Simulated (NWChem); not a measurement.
# CH5ClFGeN at 2 levels of theory: results, times and hardware

CH5ClFGeN (SMILES [CH3][Ge]([NH2])([F])[Cl]) has 10 atoms, and is taken here as neutral and with spin multiplicity 1. A run at the B3LYP/6-31G* level (102 basis functions) needed 45 s in NWChem, on 1 thread of an Intel Xeon 6975P-C (Granite Rapids). Every run below took under a minute.

Neighbour distances include: Ge–Cl 2.16 Å, Ge–F 1.73 Å, Ge–N 1.81 Å, Ge–C 1.92 Å. Single points with forces, computed with NWChem 7.3.0. Hardware for each run: 1 thread of an Intel Xeon 6975P-C (Granite Rapids).

| Method | Basis | Energy (hartree) | HOMO–LUMO gap (eV) | Dipole (D) | Wall time |
| --- | --- | --- | --- | --- | --- |
| HF | 3-21G (72 functions) | −2716.40995 | 15.81 | 3.54 | 7.5 s |
| B3LYP | 6-31G* (102 functions) | −2732.76686 | 7.68 | 2.98 | 45 s |

No cost ratio is given, since the runs differ in settings.

The B3LYP/6-31G* run was launched with `python run.py`.

Times are wall-clock times, each measured once on a shared host, where other jobs can slow it. The results hold for the settings shown, and need not be converged.
